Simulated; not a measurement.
# What PBE and HSE06 cost for CdSi63C64

The system is a supercell of composition CdSi63C64. A run at the HSE06 level (128 atoms, 1×1×1 shifted k mesh) took 50 s, on one NVIDIA H100 GPU and 4 threads of an AMD EPYC 7R13 (Zen 3), building on an earlier run.

Cell: 128 atoms, edges of 12.388 Å, angles of 60°, 10.50 Å³ per atom. Single points with forces, run with an electronic-structure code. Settings: no spin polarisation. Each run used one NVIDIA H100 GPU and 4 threads of an AMD EPYC 7R13 (Zen 3).
- PBE (plane waves to 420 eV with PAW (an earlier set); 2×2×2 shifted mesh; started from an earlier run; also populations and analysis of states): 15 s; no gap, largest force 0.191 eV/Å
- r²SCAN (plane waves to 500 eV with PAW (an earlier set); 2×2×2 shifted mesh): 11 s; no gap, largest force 0.164 eV/Å
- HSE06 (plane waves to 420 eV with PAW (an earlier set); 1×1×1 shifted mesh; started from an earlier run; also populations and analysis of states): 50 s; gap 0.32 eV, largest force 0.119 eV/Å

No ratio to PBE is drawn for r²SCAN or HSE06, since the runs differ in settings.

Each time is the wall time of a single run on a shared host, where other jobs can slow it. Other jobs may have used the GPU too. The program was a development build of December 2026, and later builds may differ in speed. Gaps lie between the cell's highest filled and lowest empty level on the k mesh. Results belong to these settings; their convergence is not shown here.
